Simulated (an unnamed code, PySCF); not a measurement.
# What B2GP-PLYP cost for C2H4OS

C2H4OS (SMILES CC(=O)S) has 8 atoms, and is taken here as neutral and with spin multiplicity 3, which need not be its ground state. A run at the B2GP-PLYP/def2-TZVPP level (191 basis functions) needed 13 s in the unnamed code, on 4 threads of an Intel Xeon Platinum 8259CL (Cascade Lake).

Neighbour distances include: C–S 1.81 Å, C–O 1.20 Å, C–C 1.51 Å, S–H 1.34 Å. Single point, run with PySCF 2.14.0. Settings: def2-TZVP (154 functions); unrestricted; density fitting; B3LYP-D4. Result: energy −551.98977 hartree, dipole 0.90 D.

Another geometry was used too. Neighbour distances include: C–S 1.79 Å, C–O 1.20 Å, C–C 1.50 Å, S–H 1.34 Å. Single point with forces, run with the unnamed code. Settings: def2-TZVPP (191 functions); unrestricted; density fitting. B2GP-PLYP (8 frozen orbitals) took 13 s on 4 threads of an Intel Xeon Platinum 8259CL (Cascade Lake). Result: energy −551.62818 hartree.

The B2GP-PLYP/def2-TZVPP run was launched with `dft run in.yaml --threads 4 --pin off --events-out ev --progress --plain --max-ram 10444MiB`.

Times are wall-clock times, each measured once on a shared host, where other jobs can slow it. The times of the unnamed code are those of a development build of December 2026. Unless noted, its times include a search for a lower state from other starts. The results hold for the settings shown, and need not be converged.
